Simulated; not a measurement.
How long does CCSD(T) take for Sn2H6?

Sn2H6 (SMILES [SnH3][SnH3]) has 8 atoms, and is taken here as neutral and with spin multiplicity 1. A run at the CCSD(T)/def2-TZVPP level (184 basis functions) finished in 28 s, on 2 threads of an AMD EPYC 9R45 (Zen 5). Every run below took under a minute.

Neighbour distances: Sn–Sn 2.77 Å, Sn–H 1.71 Å. Single points, computed with an electronic-structure code. Settings: core potential. Each run used 2 threads of an AMD EPYC 9R45 (Zen 5).

Method     Basis                       Energy (hartree)  Correlation energy (hartree)  HOMO–LUMO gap (eV)  Wall time  Notes
BLYP-D4    def2-TZVPP (184 functions)  −432.05763        –                             5.21                0.75 s
revPBE-D4  def2-TZVPP (184 functions)  −432.27659        –                             5.37                0.75 s
B97M-V     def2-TZVPP (184 functions)  −432.18505        –                             5.92                2.8 s
r²SCAN-D4  def2-TZVPP (184 functions)  −432.33249        –                             5.94                1.6 s      also forces
BHLYP-D4   def2-TZVPP (184 functions)  −432.03741        –                             8.73                1.1 s
HSE06-D4   def2-TZVPP (184 functions)  −432.17896        –                             6.40                1.2 s
PBE0-D4    def2-TZVPP (184 functions)  −432.18387        –                             7.14                1.1 s
PBE-QIDH   def2-TZVPP (184 functions)  −431.78789        –                             –                   1.9 s      8 frozen orbitals
MP2        def2-QZVPP (344 functions)  −431.27486        −1.10666                      –                   4.8 s      8 frozen orbitals
RPA@PBE    def2-TZVPP (184 functions)  −431.16378        −1.04358                      –                   2.0 s      8 frozen orbitals
CCSD(T)    def2-TZVPP (184 functions)  −430.88536        −0.72092                      –                   28 s       8 frozen orbitals

At the same numerical settings on the same kind of machine, PBE-QIDH/def2-TZVPP took about 0.69 times as long as B97M-V/def2-TZVPP, RPA@PBE/def2-TZVPP about 0.75 times and CCSD(T)/def2-TZVPP about 10 times. A ratio under one can come from fewer iterations or a quieter host. No ratio to B97M-V/def2-TZVPP is drawn for MP2/def2-QZVPP, since the runs differ in settings.

The CCSD(T)/def2-TZVPP run was launched with:
    dft run in.yaml --threads 2 --pin off --events-out ev --progress --plain --max-ram 4352MiB

Times are wall-clock times, each measured once on a host shared with other jobs, which makes it rough. The program was a development build of December 2026, and later builds may differ in speed. Unless noted, its times include a search for a lower state from other starts. The results hold for the settings shown, and need not be converged.
